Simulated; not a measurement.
# How long does CCSD(T) take for SiH2SO2?

SiH2SO2 has 6 atoms, and is taken here as neutral and with spin multiplicity 1. A run at the CCSD(T)/def2-TZVPP level (174 basis functions) finished in 45 s, on 2 threads of an Arm Neoverse V2. Every run below took under a minute.

Neighbour distances: Si–S 2.06 Å, S–O 1.46 to 1.62 Å, Si–H 1.52 Å, O–H 0.97 Å. Single points, run with an electronic-structure code. Settings: def2-TZVPP (174 functions). Each one ran with 2 threads of an Arm Neoverse V2.
- PBE-D4: 1.9 s; energy −838.88856 hartree
- r²SCAN-D4: 3.9 s; energy −839.22006 hartree
- B3LYP-D4: 2.6 s; energy −839.38238 hartree
- PBE0-D4: 2.6 s; energy −838.92473 hartree, HOMO–LUMO gap 4.68 eV
- ωB97M-V: 8.0 s; energy −839.25441 hartree
- CCSD(T) (12 frozen orbitals): 45 s; energy −838.15701 hartree, correlation energy −0.83525 hartree

At the same numerical settings on the same kind of machine, r²SCAN-D4 took about 2.1 times as long as PBE-D4, ωB97M-V about 4.3 times and CCSD(T) about 24 times.

The CCSD(T) run was launched with `dft run in.yaml --threads 2 --pin off --events-out ev --progress --plain --max-ram 4352MiB`.

Each time is the wall time of a single run on a shared host, where other jobs can slow it. The program was a development build of December 2026, and later builds may differ in speed. Unless noted, its times include a search for a lower state from other starts. The results hold for the settings shown, and need not be converged.
